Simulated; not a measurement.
Timings for Rb5: PBE, CCSD(T) and more

Rb5 has 5 atoms, and is taken here as neutral and with spin multiplicity 2. A run at the CCSD(T)/def2-SVP level (120 basis functions) needed 14 s, on 4 threads of an AMD EPYC 9R45 (Zen 5), building on an earlier run. Every run below took under a minute.

Neighbour distances: Rb–Rb 4.82 to 4.93 Å. Single points, computed with an electronic-structure code. Settings: unrestricted; no search from other starts. Each run used 4 threads of an AMD EPYC 9R45 (Zen 5).

Method     Basis                      Energy (hartree)  Correlation energy (hartree)  Dipole (D)  Wall time  Notes
PBE        def2-TZVP (165 functions)  −120.47896        –                             0.06        2.7 s      core potential; started from an earlier run; also forces
r²SCAN     def2-TZVP (165 functions)  −120.53602        –                             –           10 s       core potential; started from an earlier run
HF         STO-3G (110 functions)     −14538.03548      –                             –           0.90 s
CAM-B3LYP  def2-TZVP (165 functions)  −120.34544        –                             –           7.0 s      core potential; started from an earlier run
PBE0       def2-TZVP (165 functions)  −120.47074        –                             –           6.5 s      core potential; started from an earlier run
ωB97M-V    def2-TZVP (165 functions)  −120.17041        –                             –           15 s       core potential; started from an earlier run
PBE-QIDH   def2-TZVP (165 functions)  −120.12463        –                             –           4.6 s      no frozen orbitals; core potential; started from an earlier run
MP2        def2-TZVP (165 functions)  −119.39052        −0.36672                      –           1.4 s      no frozen orbitals; core potential; started from an earlier run
CCSD(T)    def2-SVP (120 functions)   −119.36566        −0.34727                      –           14 s       no frozen orbitals; core potential; started from an earlier run

No ratio to PBE/def2-TZVP is drawn for the higher levels, since the runs differ in settings. ⟨S²⟩ of the unrestricted determinant reaches 2.65, against 0.75 for a pure spin state. The T1 diagnostic reaches 0.054, so coupled cluster is less dependable here than usual.

The CCSD(T)/def2-SVP run was launched with:
    dft run in.yaml --threads 4 --pin off --events-out ev --progress --plain --max-ram 4787MiB

Each time is the wall time of a single run on a host shared with other jobs, which makes it rough. The program was a development build of December 2026, and later builds may differ in speed. Results belong to these settings; their convergence is not shown here.
